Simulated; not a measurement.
CuSiSbHO at 3 levels of theory: results, times and hardware

CuSiSbHO has 5 atoms, and is taken here with a charge of −1 and with spin multiplicity 3, which need not be its ground state. A run at the CCSD(T)/def2-SVPD level (121 basis functions) took 2.1 min, on 2 threads of an Intel Xeon Platinum 8488C (Sapphire Rapids). Every run below took under five minutes.

Neighbour distances include: Cu–Sb 2.44 Å, Si–Sb 2.76 Å, Cu–Si 2.43 Å, Cu–O 1.95 Å. Single points, run with an electronic-structure code. Settings: unrestricted; core potential. Each one ran with 2 threads of an Intel Xeon Platinum 8488C (Sapphire Rapids).

Method   Basis                        Energy (hartree)  Correlation energy (hartree)  Wall time  Notes
MP2      def2-TZVPPD (228 functions)  −2244.24220       −1.56936                      63 s       15 frozen orbitals
CCSD(T)  def2-SVPD (121 functions)    −2243.07635       −0.82817                      2.1 min    15 frozen orbitals

No ratio is drawn from the two times, since the runs differ in settings.

Another geometry was used too. Neighbour distances include: Cu–Sb 2.49 Å, Si–Sb 2.44 Å, Cu–Si 2.36 Å, Cu–O 2.11 Å. Single point, run with an electronic-structure code. Settings: def2-TZVPD (196 functions); unrestricted; core potential. PBE0 took 65 s on 2 threads of an Intel Xeon Platinum 8488C (Sapphire Rapids). Result: energy −2245.75368 hartree.

The CCSD(T)/def2-SVPD run was launched with:
    dft run input.yaml --threads 2 --pin off --max-ram 4350MiB --events-out events.jsonl --progress --plain --runs-dir runs

Times are wall-clock times, each measured once on a shared host, where other jobs can slow it. The program was a development build of December 2026, and later builds may differ in speed. Unless noted, its times include a search for a lower state from other starts. Results belong to these settings; their convergence is not shown here.
